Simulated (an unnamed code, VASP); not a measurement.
# What r²SCAN cost for Cs2PdBr6

The system is a crystal of composition Cs2PdBr6. A relaxation of cell and atoms at the r²SCAN+rVV10 level (9 atoms, 6×6×6 k mesh) took 2.8 min in the unnamed code, on 4 threads of an Arm Neoverse V1.

Starting cell: 9 atoms, space group P-3m1, edges of 7.351, 7.351 and 6.525 Å, angles of 90°, 90° and 120°, 33.93 Å³ per atom. Relaxation of cell and atoms, computed with the unnamed code. Settings: plane waves to 500 eV with PAW; a 6×6×6 k mesh; no spin polarisation. r²SCAN+rVV10 took 2.8 min on 4 threads of an Arm Neoverse V1. Result: relaxed volume 32.93 Å³/atom, gap 0.94 eV.

The cell is the same as at the start above. Single point with forces and stress, run with VASP 6.6.1. Settings: plane waves to 500 eV with PAW (Br, Cs_sv, Pd); a 6×6×4 k mesh; no spin polarisation; PBEsol with 1 MPI rank on an AMD EPYC (Zen 5). Result: gap 0.81 eV, pressure 0.0 GPa, largest force 0.006 eV/Å.

The r²SCAN+rVV10 run was launched with `dft run input.yaml --threads 4 --pin off --max-ram 4608MiB --backend cpu --events-out ev --progress --plain --runs-dir out`.

Each time is the wall time of a single run on a shared host, where other jobs can slow it. The times of the unnamed code are those of a development build of December 2026. Gaps are read on the k mesh, which can miss the band edges. Results belong to these settings; their convergence is not shown here.
